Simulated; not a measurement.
# How long does B2PLYP take for CO2Pd?

CO2Pd has 4 atoms, and is taken here with a charge of −1 and with spin multiplicity 2. A run at the B2PLYP/def2-TZVPPD level needed 21 s, on 4 threads of an Intel Xeon at 2.5 GHz (Skylake/Cascade Lake). Every run below took under a minute.

Neighbour distances: Pd–O 2.30 Å, Pd–C 2.02 Å, C–O 1.18 to 1.21 Å. Single points, computed with an electronic-structure code. Settings: def2-TZVPPD; unrestricted; core potential. Each run used 4 threads of an Intel Xeon at 2.5 GHz (Skylake/Cascade Lake).
- PBE-D4: 8.7 s; energy −316.44074 hartree
- r²SCAN-D4: 15 s; energy −316.55662 hartree
- B3LYP-D4: 9.1 s; energy −316.64947 hartree
- PBE0-D4: 8.5 s; energy −316.38359 hartree
- ωB97M-V: 32 s; energy −316.46014 hartree
- B2PLYP (3 frozen orbitals): 21 s; energy −316.38662 hartree

No ratio to PBE-D4 is drawn for the higher levels, because of searches for a lower state.

The B2PLYP run was launched with `dft run input.yaml --threads 4 --pin off --max-ram 10240MiB --backend cpu --events-out ev --progress --plain --runs-dir out`.

Each time is the wall time of a single run on a host shared with other jobs, which makes it rough. The times of the program are those of a development build of December 2026. Unless noted, its times include a search for a lower state from other starts. Results belong to these settings; their convergence is not shown here.
